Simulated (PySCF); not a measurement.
Timings for C2N2Nd: BP86, B3LYP and more

C2N2Nd has 5 atoms, and is taken here with a charge of +1 and with spin multiplicity 1. A run at the B3LYP level (89 basis functions) finished in 3.2 s in PySCF, on 2 threads of an Arm Neoverse V1, building on an earlier run. Every run below took under ten seconds.

Neighbour distances: Nd–C 2.32 Å, C–N 1.18 Å. Single points with forces, run with PySCF 2.14.0. Settings: Nd lcecp-1-SVP with ECP49, C def2-SVP, N def2-SVP (89 functions); density fitting; 3 f electrons in the core, outside the multiplicity; started from an earlier run. Each one ran with 2 threads of an Arm Neoverse V1.

Method  Energy (hartree)  HOMO–LUMO gap (eV)  Wall time
BP86    −219.25578        3.25                3.6 s
M06-L   −219.17547        3.80                4.9 s
B3LYP   −219.20299        4.85                3.2 s
ωB97X   −219.13105        9.96                4.3 s

No ratio to BP86 is drawn for M06-L, B3LYP or ωB97X, because of a start from an earlier run.

The B3LYP run was launched with:
    OMP_NUM_THREADS=2 python run.py

Each time is the wall time of a single run on a host shared with other jobs, which makes it rough. Results belong to these settings; their convergence is not shown here.
